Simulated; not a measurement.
What LDA and CCSD(T) cost for CH4Cl3GaO

CH4Cl3GaO (SMILES C[OH+][Ga-]([Cl])([Cl])[Cl]) has 10 atoms, and is taken here as neutral and with spin multiplicity 1. A run at the CCSD(T)/def2-SVP level (134 basis functions) needed 17 s, on 4 threads of an Arm Neoverse V1. Every run below took under a minute.

Neighbour distances include: Ga–Cl 2.14 to 2.15 Å, Ga–O 2.04 Å, C–O 1.44 Å, O–H 0.96 Å. Single points, run with an electronic-structure code. Hardware for each run: 4 threads of an Arm Neoverse V1.

Method     Basis                       Energy (hartree)  Correlation energy (hartree)  HOMO–LUMO gap (eV)  Dipole (D)  Wall time  Notes
LDA        def2-TZVPP (292 functions)  −3413.06520       –                             5.37                –           2.1 s
revPBE-D4  def2-TZVPP (292 functions)  −3421.05710       –                             5.60                –           3.4 s
B97M-V     def2-TZVPP (292 functions)  −3420.72477       –                             6.27                –           17 s
r²SCAN-D4  def2-TZVPP (292 functions)  −3421.31658       –                             6.27                5.48        9.0 s      also forces
HSE06-D4   def2-TZVPP (292 functions)  −3420.61684       –                             7.16                –           7.5 s
PBE0-D4    def2-TZVPP (292 functions)  −3420.64661       –                             7.94                –           7.0 s
ωB97X-V    def2-TZVPP (292 functions)  −3421.05770       –                             12.49               –           15 s
PBE-QIDH   def2-TZVPP (292 functions)  −3420.04431       –                             –                   –           11 s       26 frozen orbitals
MP2        def2-TZVPP (292 functions)  −3418.30789       −1.20670                      –                   –           7.0 s      26 frozen orbitals
RPA@PBE    def2-TZVPP (292 functions)  −3418.93974       −1.92684                      –                   –           9.0 s      26 frozen orbitals
CCSD(T)    def2-SVP (134 functions)    −3417.25284       −1.00722                      –                   –           17 s       26 frozen orbitals

On like hardware and at like settings, PBE-QIDH/def2-TZVPP took about 5.0 times as long as LDA/def2-TZVPP, MP2/def2-TZVPP about 3.3 times and RPA@PBE/def2-TZVPP about 4.3 times. No ratio to LDA/def2-TZVPP is drawn for r²SCAN-D4/def2-TZVPP or CCSD(T)/def2-SVP, since the runs differ in settings.

The CCSD(T)/def2-SVP run was launched with:
    dft run in.yaml --threads 4 --pin off --events-out ev --progress --plain --max-ram 11315MiB

Times are wall-clock times, each measured once on a shared host, where other jobs can slow it. The program was a development build of December 2026, and later builds may differ in speed. Unless noted, its times include a search for a lower state from other starts. The results hold for the settings shown, and need not be converged.
